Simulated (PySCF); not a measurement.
# C2H8OZn at 9 levels of theory: results, times and hardware

C2H8OZn has 12 atoms, and is taken here as neutral and with spin multiplicity 1. A run at the CCSD(T)/def2-TZVP level (189 basis functions) took 11 min in PySCF, on 2 threads of an Intel Xeon 6975P-C (Granite Rapids).

Neighbour distances: Zn–C 1.96 Å, O–H 0.96 Å, C–H 1.09 to 1.10 Å. No bond of normal length joins C2H6Zn and H2O, which come within 2.41 Å. Single points, run with PySCF 2.14.0. Settings: density fitting. Each one ran with 2 threads of an Intel Xeon 6975P-C (Granite Rapids).

| Method | Basis | Energy (hartree) | Correlation energy (hartree) | HOMO–LUMO gap (eV) | Dipole (D) | Wall time | Notes |
| --- | --- | --- | --- | --- | --- | --- | --- |
| PBE-D4 | def2-TZVPP (269 functions) | −1935.24994 | – | 4.67 | 3.10 | 16 s |  |
| SVWN5 | def2-TZVPP (269 functions) | −1931.50761 | – | 4.74 | 3.14 | 12 s |  |
| r²SCAN-D4 | def2-TZVPP (269 functions) | −1935.61074 | – | 5.57 | 3.17 | 26 s |  |
| B3LYP-D4 | def2-TZVPP (269 functions) | −1935.78569 | – | 6.04 | 3.14 | 12 s |  |
| PBE0-D4 | def2-TZVPP (269 functions) | −1935.28378 | – | 6.64 | 3.15 | 14 s |  |
| ωB97M-V | def2-TZVPP (269 functions) | −1935.53125 | – | 10.22 | 3.17 | 65 s |  |
| B2PLYP | def2-TZVPP (269 functions) | −1935.40124 | – | – | – | 13 s | 8 frozen orbitals |
| MP2 | def2-TZVPP (269 functions) | −1934.59102 | −1.48084 | – | – | 3.6 s | 8 frozen orbitals |
| CCSD(T) | def2-TZVP (189 functions) | −1934.38885 | −1.28431 | – | – | 11 min | 8 frozen orbitals |

On like hardware and at like settings, ωB97M-V/def2-TZVPP took about 4.1 times as long as PBE-D4/def2-TZVPP, B2PLYP/def2-TZVPP about 0.81 times and MP2/def2-TZVPP about 0.23 times. A ratio under one can come from fewer iterations or a quieter host. No ratio to PBE-D4/def2-TZVPP is drawn for CCSD(T)/def2-TZVP, since the runs differ in settings.

The CCSD(T)/def2-TZVP run was launched with `python input.py`.

Each time is the wall time of a single run on a host shared with other jobs, which makes it rough. Results belong to these settings; their convergence is not shown here.
